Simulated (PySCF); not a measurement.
# C2H9AlN: results and run times by method

C2H9AlN (SMILES CC[NH][AlH3-]) has 13 atoms, and is taken here with a charge of −1 and with spin multiplicity 1. A run at the MP2/pcseg-1 level (105 basis functions) took 41 s in PySCF, on 1 thread of an Intel Xeon at 2.7 GHz. Every run below took under five minutes.

Neighbour distances include: Al–N 1.84 Å, C–N 1.43 Å, C–C 1.54 Å, Al–H 1.62 to 1.63 Å. Single points with forces, run with PySCF 2.14.0. Each one ran with 1 thread of an Intel Xeon at 2.7 GHz.

| Method | Basis | Energy (hartree) | Correlation energy (hartree) | HOMO–LUMO gap (eV) | Wall time | Notes |
| --- | --- | --- | --- | --- | --- | --- |
| HF | def2-SVP (105 functions) | −377.18414 | – | 12.40 | 14 s |  |
| B3LYP | 6-31G* (82 functions) | −378.85068 | – | 5.97 | 46 s | Cartesian functions |
| PBE0 | def2-SVP (105 functions) | −378.38477 | – | 6.25 | 59 s |  |
| TPSSh | def2-SVP (105 functions) | −378.70416 | – | 5.32 | 81 s |  |
| MP2 | pcseg-1 (105 functions) | −377.85076 | −0.54863 | – | 41 s | 8 frozen orbitals |

With matching settings and hardware, PBE0/def2-SVP took about 4.2 times as long as HF/def2-SVP. No ratio to HF/def2-SVP is drawn for B3LYP/6-31G* or MP2/pcseg-1, since the runs differ in settings.

The MP2/pcseg-1 run was launched with `OMP_NUM_THREADS=1 python run.py`.

Times are wall-clock times, each measured once on a host shared with other jobs, which makes it rough. The results hold for the settings shown, and need not be converged.
